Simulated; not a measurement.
# CH3BClMg at 2 levels of theory: results, times and hardware

CH3BClMg (SMILES [BH2-]=[CH][Mg][Cl]) has 7 atoms, and is taken here with a charge of −1 and with spin multiplicity 3, which need not be its ground state. A run at the r²SCAN-D4/def2-SVPD level (112 basis functions) finished in 4.8 s, on 2 threads of an Arm Neoverse V1.

Neighbour distances include: Mg–Cl 2.37 Å, Mg–C 2.22 Å, B–C 1.46 Å, C–H 1.09 Å. Single points, computed with an electronic-structure code. Settings: unrestricted. Each run used 2 threads of an Arm Neoverse V1.
- r²SCAN-D4 (def2-SVPD, 112 functions; no search from other starts): 4.8 s; energy −724.70348 hartree
- HF (STO-3G, 31 functions): 0.24 s; energy −715.03750 hartree

No cost ratio is given, since the runs differ in settings.

The r²SCAN-D4/def2-SVPD run was launched with `dft run input.yaml --threads 2 --pin off --max-ram 4350MiB --events-out events.jsonl --progress --plain --runs-dir runs`.

Each time is the wall time of a single run on a host shared with other jobs, which makes it rough. The program was a development build of December 2026, and later builds may differ in speed. Unless noted, its times include a search for a lower state from other starts. The results hold for the settings shown, and need not be converged.
